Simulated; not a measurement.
# AlH2OF3: results and run times by method

AlH2OF3 has 7 atoms, and is taken here as neutral and with spin multiplicity 3, which need not be its ground state. A run at the PBE0-D4/def2-TZVP level (173 basis functions) took 8.0 s, on 4 threads of an Arm Neoverse V2. Every run below took under a minute.

Neighbour distances: Al–F 1.66 to 1.67 Å, Al–O 1.95 Å, O–H 0.97 Å. Single points, computed with an electronic-structure code. Settings: def2-TZVP (173 functions); unrestricted; no search from other starts. Each run used 4 threads of an Arm Neoverse V2.
- PBE-D4 (started from an earlier run): 6.0 s; energy −618.06152 hartree
- r²SCAN-D4 (started from an earlier run): 12 s; energy −618.36432 hartree
- PBE0-D4: 8.0 s; energy −618.04498 hartree

No ratio to PBE-D4 is drawn for r²SCAN-D4 or PBE0-D4, because of different settings or a start from an earlier run.

The PBE0-D4 run was launched with `dft run in.yaml --threads 4 --pin off --events-out ev --progress --plain --max-ram 3916MiB`.

Times are wall-clock times, each measured once on a shared host, where other jobs can slow it. The times of the program are those of a development build of December 2026. The results hold for the settings shown, and need not be converged.
